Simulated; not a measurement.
# Timings for C3H9FHfS3: LDA, CCSD(T) and more

C3H9FHfS3 (SMILES C[S][Hf]([F])([S]C)[S]C) has 17 atoms, and is taken here as neutral and with spin multiplicity 1. A run at the CCSD(T)/def2-TZVPP level (432 basis functions) finished in 30 s, on one NVIDIA H100 GPU and 4 threads of an AMD EPYC 7R13 (Zen 3).

Neighbour distances: Hf–S 2.43 Å, Hf–F 1.89 Å, C–S 1.82 Å, C–H 1.09 Å. Single points, computed with an electronic-structure code. Settings: core potential. Each run used one NVIDIA H100 GPU and 4 threads of an AMD EPYC 7R13 (Zen 3).

| Method | Basis | Energy (hartree) | Correlation energy (hartree) | HOMO–LUMO gap (eV) | Dipole (D) | Wall time | Notes |
| --- | --- | --- | --- | --- | --- | --- | --- |
| LDA | def2-TZVPP (432 functions) | −1456.53973 | – | 3.46 | – | 4.5 s |  |
| revPBE-D4 | def2-TZVPP (432 functions) | −1462.33987 | – | 3.60 | – | 4.3 s |  |
| B97M-V | def2-TZVPP (432 functions) | −1462.20943 | – | 4.07 | – | 7.5 s |  |
| r²SCAN-D4 | def2-TZVPP (432 functions) | −1462.36959 | – | 3.97 | 4.16 | 6.5 s | also forces |
| CAM-B3LYP-D4 | def2-TZVPP (432 functions) | −1462.43672 | – | 7.81 | – | 6.0 s |  |
| HSE06-D4 | def2-TZVPP (432 functions) | −1461.84078 | – | 4.73 | – | 5.5 s |  |
| PBE0-D4 | def2-TZVPP (432 functions) | −1461.87631 | – | 5.50 | – | 6.5 s |  |
| PBE-QIDH | def2-TZVPP (432 functions) | −1461.49781 | – | – | – | 5.0 s | 19 frozen orbitals |
| MP2 | def2-QZVPP (789 functions) | −1460.54150 | −1.79216 | – | – | 9.5 s | 19 frozen orbitals |
| RPA@PBE | def2-TZVPP (432 functions) | −1461.23408 | −2.64533 | – | – | 9.0 s | 19 frozen orbitals |
| CCSD(T) | def2-TZVPP (432 functions) | −1460.48864 | −1.78359 | – | – | 30 s | 19 frozen orbitals |

No ratio to LDA/def2-TZVPP is drawn for the higher levels, because of different settings or a GPU on a shared host.

The CCSD(T)/def2-TZVPP run was launched with `dft run in.yaml --threads 4 --pin off --events-out ev --progress --plain --max-ram 66560MiB --backend cuda --devices 0, --max-vram 37GiB`.

Each time is the wall time of a single run on a shared host, where other jobs can slow it. Other jobs may have used the GPU too. The times of the program are those of a development build of December 2026. Unless noted, its times include a search for a lower state from other starts. Results belong to these settings; their convergence is not shown here.
